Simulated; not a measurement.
The cost of calculations on InGeSiH3

InGeSiH3 (SMILES [GeH]#[SiH-][InH+]) has 6 atoms, and is taken here as neutral and with spin multiplicity 1. A run at the r²SCAN-D4/def2-SVP level (91 basis functions) needed 1.9 s, on 2 threads of an Intel Xeon Platinum 8259CL (Cascade Lake).

Neighbour distances include: In–Si 2.83 Å, Ge–Si 2.43 Å, In–H 2.08 Å, Ge–H 1.64 Å. Single points, computed with an electronic-structure code. Each one ran with 2 threads of an Intel Xeon Platinum 8259CL (Cascade Lake).

Method     Basis                    Energy (hartree)  HOMO–LUMO gap (eV)  Wall time  Notes
r²SCAN-D4  def2-SVP (91 functions)  −2558.01518       1.54                1.9 s      no search from other starts; core potential
HF         STO-3G (57 functions)    −8021.76148       –                   0.85 s

No cost ratio is given, since the runs differ in settings.

The r²SCAN-D4/def2-SVP run was launched with:
    dft run input.yaml --threads 2 --pin off --max-ram 4350MiB --events-out events.jsonl --progress --plain --runs-dir runs

Each time is the wall time of a single run on a shared host, where other jobs can slow it. The program was a development build of December 2026, and later builds may differ in speed. Unless noted, its times include a search for a lower state from other starts. The results hold for the settings shown, and need not be converged.
